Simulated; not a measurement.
BGeH2Cl2: results and run times by method

BGeH2Cl2 has 6 atoms, and is taken here as neutral and with spin multiplicity 2. A run at the CCSD(T)/def2-SVP level (92 basis functions) finished in 38 s, on 1 thread of an Intel Xeon Platinum 8259CL (Cascade Lake). Every run below took under a minute.

Neighbour distances: B–Ge 2.01 Å, B–Cl 1.76 Å, Ge–H 1.54 Å. Single points, computed with an electronic-structure code. Settings: def2-SVP (92 functions); unrestricted. Hardware for each run: 1 thread of an Intel Xeon Platinum 8259CL (Cascade Lake).

Method   Energy (hartree)  Correlation energy (hartree)  Wall time  Notes
PBE      −3022.19099       –                             5.1 s
HF       −3019.69001       –                             4.8 s
B3LYP    −3023.00012       –                             9.6 s
ωB97M-V  −3022.75482       –                             29 s
MP2      −3020.25514       −0.56512                      5.4 s      20 frozen orbitals
CCSD(T)  −3020.30627       −0.61625                      38 s       20 frozen orbitals

No ratio to PBE is drawn for the higher levels, because of different settings or searches for a lower state. MP2 gives 92 % of the correlation energy of CCSD(T).

The CCSD(T) run was launched with:
    dft run job.yaml --threads 1 --pin off --max-ram 3480MiB --events-out events.jsonl --progress --plain --runs-dir runs

Times are wall-clock times, each measured once on a shared host, where other jobs can slow it. The times of the program are those of a development build of December 2026. Unless noted, its times include a search for a lower state from other starts. Results belong to these settings; their convergence is not shown here.
